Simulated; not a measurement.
# The cost of calculations on CH9BSi2

CH9BSi2 (SMILES CB[SiH2][SiH3]) has 13 atoms, and is taken here as neutral and with spin multiplicity 1. A run at the CCSD(T)/def2-TZVPP level (272 basis functions) finished in 86 s, on 4 threads of an Arm Neoverse V2. Every run below took under five minutes.

Neighbour distances include: Si–Si 2.35 Å, B–Si 2.01 Å, B–C 1.55 Å, Si–H 1.49 Å. Single points, computed with an electronic-structure code. Hardware for each run: 4 threads of an Arm Neoverse V2.

| Method | Basis | Energy (hartree) | Correlation energy (hartree) | HOMO–LUMO gap (eV) | Dipole (D) | Wall time | Notes |
| --- | --- | --- | --- | --- | --- | --- | --- |
| BLYP-D4 | def2-TZVPP (272 functions) | −647.32493 | – | 3.70 | – | 1.9 s |  |
| revPBE-D4 | def2-TZVPP (272 functions) | −647.25116 | – | 3.71 | – | 1.6 s |  |
| B97M-V | def2-TZVPP (272 functions) | −647.23392 | – | 4.16 | – | 8.0 s |  |
| r²SCAN-D4 | def2-TZVPP (272 functions) | −647.26614 | – | 4.16 | 1.04 | 3.8 s | also forces |
| CAM-B3LYP-D4 | def2-TZVPP (272 functions) | −647.33726 | – | 8.07 | – | 2.8 s |  |
| HSE06-D4 | def2-TZVPP (272 functions) | −647.01684 | – | 4.90 | – | 2.6 s |  |
| PBE0-D4 | def2-TZVPP (272 functions) | −647.03609 | – | 5.67 | – | 2.4 s |  |
| PBE-QIDH | def2-TZVPP (272 functions) | −646.84585 | – | – | – | 4.5 s | 12 frozen orbitals |
| MP2 | def2-QZVPP (524 functions) | −646.26654 | −0.57021 | – | – | 18 s | 12 frozen orbitals |
| RPA@PBE | def2-TZVPP (272 functions) | −646.65181 | −1.03026 | – | – | 4.4 s | 12 frozen orbitals |
| CCSD(T) | def2-TZVPP (272 functions) | −646.30368 | −0.62828 | – | – | 86 s | 12 frozen orbitals |

With matching settings and hardware, PBE-QIDH/def2-TZVPP took about 2.4 times as long as BLYP-D4/def2-TZVPP, RPA@PBE/def2-TZVPP about 2.4 times and CCSD(T)/def2-TZVPP about 47 times. No ratio to BLYP-D4/def2-TZVPP is drawn for r²SCAN-D4/def2-TZVPP or MP2/def2-QZVPP, since the runs differ in settings.

The CCSD(T)/def2-TZVPP run was launched with `dft run in.yaml --threads 4 --pin off --events-out ev --progress --plain --max-ram 10444MiB`.

Times are wall-clock times, each measured once on a host shared with other jobs, which makes it rough. The times of the program are those of a development build of December 2026. Unless noted, its times include a search for a lower state from other starts. The results hold for the settings shown, and need not be converged.
